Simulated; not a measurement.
# How long does CCSD(T) take for C2H3FS2?

C2H3FS2 (SMILES FCC(=S)S) has 8 atoms, and is taken here as neutral and with spin multiplicity 1. A run at the CCSD(T)/def2-TZVPP level (219 basis functions) finished in 2.8 min, on 2 threads of an Arm Neoverse V2. Every run below took under five minutes.

Neighbour distances include: C–S 1.62 to 1.72 Å, C–F 1.38 Å, C–C 1.51 Å, S–H 1.35 Å. Single points, computed with an electronic-structure code. Hardware for each run: 2 threads of an Arm Neoverse V2.

| Method | Basis | Energy (hartree) | Correlation energy (hartree) | HOMO–LUMO gap (eV) | Dipole (D) | Wall time | Notes |
| --- | --- | --- | --- | --- | --- | --- | --- |
| BLYP-D4 | def2-TZVPP (219 functions) | −974.29929 | – | 2.51 | – | 3.2 s |  |
| revPBE-D4 | def2-TZVPP (219 functions) | −974.14959 | – | 2.54 | – | 3.2 s |  |
| B97M-V | def2-TZVPP (219 functions) | −974.08701 | – | 2.96 | – | 15 s |  |
| r²SCAN-D4 | def2-TZVPP (219 functions) | −974.18540 | – | 2.84 | 1.93 | 7.5 s | also forces |
| BHLYP-D4 | def2-TZVPP (219 functions) | −974.23615 | – | 6.61 | – | 5.0 s |  |
| HSE06-D4 | def2-TZVPP (219 functions) | −973.83937 | – | 3.77 | – | 5.5 s |  |
| PBE0-D4 | def2-TZVPP (219 functions) | −973.86251 | – | 4.55 | – | 4.5 s |  |
| PBE-QIDH | def2-TZVPP (219 functions) | −973.65705 | – | – | – | 10 s | 13 frozen orbitals |
| MP2 | def2-QZVPP (401 functions) | −973.07890 | −0.99902 | – | – | 32 s | 13 frozen orbitals |
| RPA@PBE | def2-TZVPP (219 functions) | −973.46608 | −1.48261 | – | – | 6.0 s | 13 frozen orbitals |
| CCSD(T) | def2-TZVPP (219 functions) | −973.05475 | −1.00503 | – | – | 2.8 min | 13 frozen orbitals |

With matching settings and hardware, PBE-QIDH/def2-TZVPP took about 3.1 times as long as BLYP-D4/def2-TZVPP, RPA@PBE/def2-TZVPP about 1.9 times and CCSD(T)/def2-TZVPP about 52 times. No ratio to BLYP-D4/def2-TZVPP is drawn for r²SCAN-D4/def2-TZVPP or MP2/def2-QZVPP, since the runs differ in settings.

The CCSD(T)/def2-TZVPP run was launched with `dft run in.yaml --threads 2 --pin off --events-out ev --progress --plain --max-ram 4352MiB`.

Times are wall-clock times, each measured once on a shared host, where other jobs can slow it. The times of the program are those of a development build of December 2026. Unless noted, its times include a search for a lower state from other starts. Results belong to these settings; their convergence is not shown here.
